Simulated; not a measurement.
# How long does CCSD(T) take for MoSe4?

MoSe4 has 5 atoms, and is taken here as neutral and with spin multiplicity 1. A run at the CCSD(T)/def2-SVP level (159 basis functions) took 2.2 min, on 4 threads of an Arm Neoverse V2, building on an earlier run. Every run below took under five minutes.

Neighbour distances: Mo–Se 2.43 to 2.45 Å, Se–Se 2.35 Å. Single points, run with an electronic-structure code. Settings: no search from other starts; core potential; started from an earlier run. Each run used 4 threads of an Arm Neoverse V2.
- LDA (def2-TZVP, 232 functions): 4.3 s; energy −9660.77551 hartree
- PBE-D4 (def2-TZVP, 232 functions; also forces): 13 s; energy −9673.15152 hartree, dipole 0.95 D
- r²SCAN-D4 (def2-TZVP, 232 functions): 16 s; energy −9674.52762 hartree, HOMO–LUMO gap 0.22 eV
- PBE0-D4 (def2-TZVP, 232 functions): 14 s; energy −9673.38818 hartree, HOMO–LUMO gap 2.16 eV
- ωB97M-V (def2-TZVP, 232 functions): 1.9 min; energy −9673.88637 hartree, HOMO–LUMO gap 5.85 eV
- CCSD(T) (def2-SVP, 159 functions; 36 frozen orbitals): 2.2 min; energy −9667.05889 hartree, correlation energy −1.32042 hartree

No ratio to PBE-D4/def2-TZVP is drawn for the higher levels, since the runs differ in settings.

The CCSD(T)/def2-SVP run was launched with `dft run in.yaml --threads 4 --pin off --events-out ev --progress --plain --max-ram 4787MiB`.

Times are wall-clock times, each measured once on a host shared with other jobs, which makes it rough. The times of the program are those of a development build of December 2026. The results hold for the settings shown, and need not be converged.
